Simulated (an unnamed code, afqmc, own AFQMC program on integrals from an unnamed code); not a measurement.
# What PBE and CCSDT(Q) cost for NH2O

NH2O has 4 atoms, and is taken here as neutral and with spin multiplicity 4, which need not be its ground state. A run at the CCSDT(Q)/cc-pVTZ level (88 basis functions) took 25 s in the unnamed code, on one NVIDIA H100 GPU and 2 threads of an AMD EPYC 7R13 (Zen 3).

Neighbour distances: O–H 0.96 Å. No bond of normal length joins H2O and N, which come within 1.28 Å. The geometry need not be a minimum. Single points, run with the unnamed code.

| Method | Basis | Energy (hartree) | Correlation energy (hartree) | Wall time | Hardware | Notes |
| --- | --- | --- | --- | --- | --- | --- |
| PBE | cc-pVTZ (88 functions) | −130.88075 | – | 1.4 s | 1 thread, AMD EPYC 7R13 (Zen 3) | unrestricted |
| r²SCAN | cc-pVTZ (88 functions) | −130.97018 | – | 2.5 s | 1 thread, AMD EPYC 7R13 (Zen 3) | unrestricted |
| HF | cc-pVTZ (88 functions) | −130.40454 | – | 1.5 s | 1 thread, AMD EPYC 7R13 (Zen 3) | unrestricted |
| B3LYP | cc-pVTZ (88 functions) | −131.03211 | – | 1.2 s | 1 thread, AMD EPYC 7R13 (Zen 3) | unrestricted |
| PBE0 | cc-pVTZ (88 functions) | −130.88643 | – | 1.3 s | 1 thread, AMD EPYC 7R13 (Zen 3) | unrestricted |
| ωB97M-V | cc-pVTZ (88 functions) | −130.98188 | – | 4.2 s | 1 thread, AMD EPYC 7R13 (Zen 3) | unrestricted |
| B2PLYP | cc-pVTZ (88 functions) | −130.94044 | – | 2.4 s | 1 thread, AMD EPYC 7R13 (Zen 3) | 2 frozen orbitals; unrestricted |
| MP2 | cc-pVDZ (38 functions) | −130.64746 | −0.28811 | 0.39 s | 1 thread, Intel Xeon Platinum 8259CL (Cascade Lake) | 2 frozen orbitals; restricted open-shell |
| RPA@PBE | cc-pVTZ (88 functions) | −131.00217 | −0.63216 | 2.8 s | 1 thread, AMD EPYC 7R13 (Zen 3) | 2 frozen orbitals; unrestricted |
| SC-NEVPT2(5,5) | cc-pVTZ (88 functions) | −130.77161 | – | 6.0 s | 1 × NVIDIA H100 + 2 threads, AMD EPYC 7R13 (Zen 3) | frozen core; restricted open-shell |
| CCSD(T) | cc-pVTZ (88 functions) | −130.80798 | −0.40344 | 8.5 s | 1 thread, AMD EPYC 7R13 (Zen 3) | 2 frozen orbitals; unrestricted |
| CCSD(T) | def2-QZVPP (174 functions) | −130.84787 | −0.43026 | 2.8 s | 1 × NVIDIA H100 + 1 thread, AMD EPYC 7R13 (Zen 3) | 2 frozen orbitals; unrestricted |
| CCSDT | 6-31G (22 functions) | −130.49052 | −0.18367 | 5.0 s | 1 thread, Intel Xeon Platinum 8259CL (Cascade Lake) | no frozen orbitals; restricted open-shell |
| CCSDT(Q) | cc-pVTZ (88 functions) | −130.80907 | −0.40453 | 25 s | 1 × NVIDIA H100 + 2 threads, AMD EPYC 7R13 (Zen 3) | 2 frozen orbitals; unrestricted |

No ratio to PBE/cc-pVTZ is drawn for the higher levels, because of different hardware or settings or searches for a lower state. CCSDT(Q)/cc-pVTZ lies 1.09 millihartree below CCSD(T)/cc-pVTZ.

The geometry is the same as above. Single point, computed with afqmc (an in-house AFQMC program). Settings: cc-pVTZ (88 functions); unrestricted; 13 correlated electrons; integrals made beforehand. AFQMC/CISD (phaseless, with the CISD trial state; statistical error 0.21 millihartree) result: energy −130.80845 hartree.

The CCSDT(Q)/cc-pVTZ run was launched with `dft run in.yaml --threads 2 --pin off --events-out ev --progress --plain --max-ram 24576MiB --backend cuda --devices 0, --max-vram 18GiB`.

Times are wall-clock times, each measured once on a shared host, where other jobs can slow it. Other jobs may have used the GPU too. The times of the unnamed code are those of a development build of December 2026. Unless noted, its times include a search for a lower state from other starts. The results hold for the settings shown, and need not be converged.
